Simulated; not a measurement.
# N2HBr: results and run times by method

N2HBr (SMILES Br.N#N) has 4 atoms, and is taken here as neutral and with spin multiplicity 1. A run at the CCSD(T)/def2-TZVPPD level (148 basis functions) needed 8.5 s, on 2 threads of an AMD EPYC 9R14 (Zen 4). Every run below took under ten seconds.

Neighbour distances: N–N 1.09 Å, Br–H 1.42 Å. No bond of normal length joins HBr and N2, which come within 2.43 Å. Single points, computed with an electronic-structure code. Each run used 2 threads of an AMD EPYC 9R14 (Zen 4).

| Method | Basis | Energy (hartree) | Correlation energy (hartree) | HOMO–LUMO gap (eV) | Wall time | Notes |
| --- | --- | --- | --- | --- | --- | --- |
| PBE-D4 | def2-TZVPPD (148 functions) | −2683.82467 | – | – | 0.90 s |  |
| revPBE-D4 | def2-TZVPPD (148 functions) | −2684.09229 | – | – | 0.95 s |  |
| B97M-V | def2-TZVPPD (148 functions) | −2683.85222 | – | – | 3.1 s |  |
| r²SCAN-D4 | def2-TZVPPD (148 functions) | −2684.25615 | – | – | 1.4 s |  |
| HF | STO-3G (29 functions) | −2652.72251 | – | – | 0.10 s |  |
| HSE06-D4 | def2-TZVPPD (148 functions) | −2683.90802 | – | – | 1.5 s |  |
| PBE0-D4 | def2-TZVPPD (148 functions) | −2683.90900 | – | 7.75 | 1.2 s |  |
| ωB97M-V | def2-TZVPPD (148 functions) | −2684.16390 | – | – | 3.4 s |  |
| B2PLYP | def2-TZVPPD (148 functions) | −2683.88037 | – | – | 2.3 s | 11 frozen orbitals |
| MP2 | def2-QZVPPD (257 functions) | −2683.05081 | −1.00538 | – | 5.5 s | 11 frozen orbitals |
| CCSD(T) | def2-TZVPPD (148 functions) | −2682.69173 | −0.69960 | – | 8.5 s | 11 frozen orbitals |

On like hardware and at like settings, ωB97M-V/def2-TZVPPD took about 1.1 times as long as B97M-V/def2-TZVPPD, B2PLYP/def2-TZVPPD about 0.75 times and CCSD(T)/def2-TZVPPD about 2.8 times. A ratio under one can come from fewer iterations or a quieter host. No ratio to B97M-V/def2-TZVPPD is drawn for MP2/def2-QZVPPD, since the runs differ in settings.

The CCSD(T)/def2-TZVPPD run was launched with `dft run in.yaml --threads 2 --pin off --events-out ev --progress --plain --max-ram 5222MiB`.

Times are wall-clock times, each measured once on a host shared with other jobs, which makes it rough. The times of the program are those of a development build of December 2026. Unless noted, its times include a search for a lower state from other starts. Results belong to these settings; their convergence is not shown here.
